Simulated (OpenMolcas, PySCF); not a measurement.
What PBE cost for C2H3I

C2H3I has 6 atoms, and is taken here with a charge of −1 and with spin multiplicity 2.

Neighbour distances: C–I 2.09 Å, C–C 1.33 Å, C–H 1.09 to 1.10 Å. Single points, run with PySCF 2.14.0 (with in-house routines). Settings: ma-def2-TZVP (142 functions); unrestricted; density fitting; core potential. Each run used 1 thread of an Arm Neoverse V1.

Method       Energy (hartree)  Wall time
OPBE         −376.09030        9.6 s
PBE-D3(BJ)   −375.59320        9.1 s
TPSS-D3(BJ)  −375.61674        21 s
PBE0-D3(BJ)  −375.62076        6.3 s

With matching settings and hardware, PBE0-D3(BJ) took about 0.69 times as long as PBE-D3(BJ). A ratio under one can come from fewer iterations or a quieter host. No ratio to PBE-D3(BJ) is drawn for TPSS-D3(BJ), since the runs differ in settings. The highest filled level lies above zero in at least one run, where the extra charge is then held only by the finite basis.

Another geometry was used too. Neighbour distances: C–I 2.08 Å, C–C 1.32 Å, C–H 1.08 to 1.09 Å. Single point, run with OpenMolcas 26.06. Settings: def2-SVP (69 functions); restricted open-shell; core potential; CCSD(T) (6 frozen orbitals). Result: energy −374.39291 hartree.

The CCSD(T)/def2-SVP run was launched with:
    pymolcas job.inp > job.log

Each time is the wall time of a single run on a host shared with other jobs, which makes it rough. The results hold for the settings shown, and need not be converged.
